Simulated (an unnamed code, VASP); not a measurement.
# Tl3GaF6 at 2 levels of theory: results, times and hardware

The system is a crystal of composition Tl3GaF6. A relaxation of cell and atoms at the r²SCAN+rVV10 level (10 atoms, 4×4×4 k mesh) finished in 58 s in the unnamed code, on 4 threads of an Arm Neoverse V1.

Starting cell: 10 atoms, space group R-3, edges of 6.062 Å, angles of 65.8°, 17.72 Å³ per atom. Relaxation of cell and atoms, run with the unnamed code. Settings: plane waves to 500 eV with PAW; a 4×4×4 k mesh; no spin polarisation. r²SCAN+rVV10 took 58 s on 4 threads of an Arm Neoverse V1. Result: relaxed volume 17.33 Å³/atom, gap 4.05 eV.

The cell is the same as at the start above. Single point with forces and stress, computed with VASP 6.6.1. Settings: plane waves to 600 eV with PAW (F, Ga_d, Tl_d); a 4×4×4 k mesh; no spin polarisation; PBEsol. Result: gap 3.73 eV, pressure 0.0 GPa, largest force 0.073 eV/Å.

The r²SCAN+rVV10 run was launched with `dft run input.yaml --threads 4 --pin off --max-ram 4608MiB --backend cpu --events-out ev --progress --plain --runs-dir out`.

Each time is the wall time of a single run on a shared host, where other jobs can slow it. The unnamed code was a development build of December 2026, and later builds may differ in speed. Gaps are read on the k mesh, which can miss the band edges. The results hold for the settings shown, and need not be converged.
